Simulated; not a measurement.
# C3H8AlLi: results and run times by method

C3H8AlLi (SMILES [Li][CH2][Al]([CH3])[CH3]) has 13 atoms, and is taken here as neutral and with spin multiplicity 3, which need not be its ground state. A run at the PBE0/def2-TZVPD level (243 basis functions) finished in 16 s, on 2 threads of an Arm Neoverse V2. Every run below took under a minute.

Neighbour distances: Al–C 1.89 to 1.98 Å, Li–C 1.99 Å, C–H 1.10 to 1.11 Å. Single point, computed with an electronic-structure code. Settings: def2-TZVPD (243 functions); unrestricted. PBE0 took 16 s on 2 threads of an Arm Neoverse V2. Result: energy −368.75144 hartree.

Neighbour distances: Al–C 1.89 to 1.98 Å, Li–C 1.99 Å, C–H 1.10 to 1.11 Å. Single point, computed with an electronic-structure code. Settings: def2-SVP (109 functions); unrestricted; no search from other starts. r²SCAN-D4 took 4.2 s on 2 threads of an Arm Neoverse V2. Result: energy −368.70596 hartree.

The PBE0/def2-TZVPD run was launched with `dft run input.yaml --threads 2 --pin off --max-ram 4350MiB --events-out events.jsonl --progress --plain --runs-dir runs`.

Times are wall-clock times, each measured once on a host shared with other jobs, which makes it rough. The times of the program are those of a development build of December 2026. Unless noted, its times include a search for a lower state from other starts. The results hold for the settings shown, and need not be converged.
